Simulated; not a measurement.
# Sn2GeH6: results and run times by method

Sn2GeH6 (SMILES [GeH3][Sn][SnH3]) has 9 atoms, and is taken here as neutral and with spin multiplicity 1. A run at the CCSD(T)/def2-SVP level (114 basis functions) needed 12 s, on 2 threads of an Intel Xeon 6975P-C (Granite Rapids). Every run below took under a minute.

Neighbour distances: Sn–Sn 2.87 Å, Sn–Ge 2.69 Å, Sn–H 1.72 to 1.73 Å, Ge–H 1.55 Å. Single points, run with an electronic-structure code. Settings: core potential. Each one ran with 2 threads of an Intel Xeon 6975P-C (Granite Rapids).
- PBE0 (def2-TZVPD, 220 functions; also forces): 6.0 s; energy −2508.93748 hartree, HOMO–LUMO gap 2.97 eV, dipole 1.74 D
- MP2 (def2-TZVPP, 232 functions; 17 frozen orbitals): 6.3 s; energy −2506.45456 hartree, correlation energy −0.91040 hartree
- CCSD(T) (def2-SVP, 114 functions; 17 frozen orbitals): 12 s; energy −2505.77423 hartree, correlation energy −0.51003 hartree

No ratio to PBE0/def2-TZVPD is drawn for MP2/def2-TZVPP or CCSD(T)/def2-SVP, since the runs differ in settings.

Another geometry was used too. Neighbour distances: Sn–Sn 2.81 Å, Sn–Ge 2.62 Å, Sn–H 1.68 to 1.69 Å, Ge–H 1.51 to 1.52 Å. Single point, run with an electronic-structure code. Settings: def2-SVP (114 functions); no search from other starts; core potential. r²SCAN-D4 took 1.2 s on 2 threads of an Intel Xeon 6975P-C (Granite Rapids). Result: energy −2509.05615 hartree, HOMO–LUMO gap 1.72 eV.

The CCSD(T)/def2-SVP run was launched with `dft run input.yaml --threads 2 --pin off --max-ram 4350MiB --events-out events.jsonl --progress --plain --runs-dir runs`.

Each time is the wall time of a single run on a host shared with other jobs, which makes it rough. The program was a development build of December 2026, and later builds may differ in speed. Unless noted, its times include a search for a lower state from other starts. The results hold for the settings shown, and need not be converged.
